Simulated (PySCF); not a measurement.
# The cost of calculations on DyH4S4

DyH4S4 has 9 atoms, and is taken here with a charge of −1 and with spin multiplicity 1. A run at the B3LYP level (125 basis functions) needed 9.3 s in PySCF, on 2 threads of an Arm Neoverse V2, building on an earlier run.

Neighbour distances: Dy–S 2.65 Å, S–H 1.35 Å. Single points with forces, run with PySCF 2.14.0. Settings: Dy lcecp-1-SVP with ECP55, S def2-SVP, H def2-SVP (125 functions); density fitting; 9 f electrons in the core, outside the multiplicity; started from an earlier run. Each one ran with 2 threads of an Arm Neoverse V2.

| Method | Energy (hartree) | HOMO–LUMO gap (eV) | Wall time |
| --- | --- | --- | --- |
| B3LYP | −1632.13952 | 5.55 | 9.3 s |
| TPSSh | −1632.12782 | 5.24 | 14 s |

No cost ratio is given, because of a start from an earlier run.

The B3LYP run was launched with `OMP_NUM_THREADS=2 python run.py`.

Times are wall-clock times, each measured once on a host shared with other jobs, which makes it rough. Results belong to these settings; their convergence is not shown here.
